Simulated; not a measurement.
# How long does CCSD(T) take for C2H4Si2?

C2H4Si2 has 8 atoms, and is taken here as neutral and with spin multiplicity 1. A run at the CCSD(T)/def2-TZVPP level (202 basis functions) needed 63 s, on 2 threads of an Arm Neoverse V2.

Neighbour distances: Si–C 1.63 to 1.81 Å, Si–H 1.48 Å, C–H 1.08 to 1.09 Å. Single points, computed with an electronic-structure code. Settings: def2-TZVPP (202 functions). Hardware for each run: 2 threads of an Arm Neoverse V2.
- PBE-D4: 3.0 s; energy −657.06912 hartree
- r²SCAN-D4: 6.0 s; energy −657.36056 hartree
- B3LYP-D4: 3.2 s; energy −657.51696 hartree
- PBE0-D4: 3.4 s; energy −657.11754 hartree, HOMO–LUMO gap 3.53 eV
- ωB97M-V: 11 s; energy −657.37555 hartree
- CCSD(T) (12 frozen orbitals): 63 s; energy −656.39621 hartree, correlation energy −0.63043 hartree

On like hardware and at like settings, r²SCAN-D4 took about 2.0 times as long as PBE-D4, ωB97M-V about 3.7 times and CCSD(T) about 21 times.

The CCSD(T) run was launched with `dft run in.yaml --threads 2 --pin off --events-out ev --progress --plain --max-ram 4352MiB`.

Each time is the wall time of a single run on a shared host, where other jobs can slow it. The program was a development build of December 2026, and later builds may differ in speed. Unless noted, its times include a search for a lower state from other starts. Results belong to these settings; their convergence is not shown here.
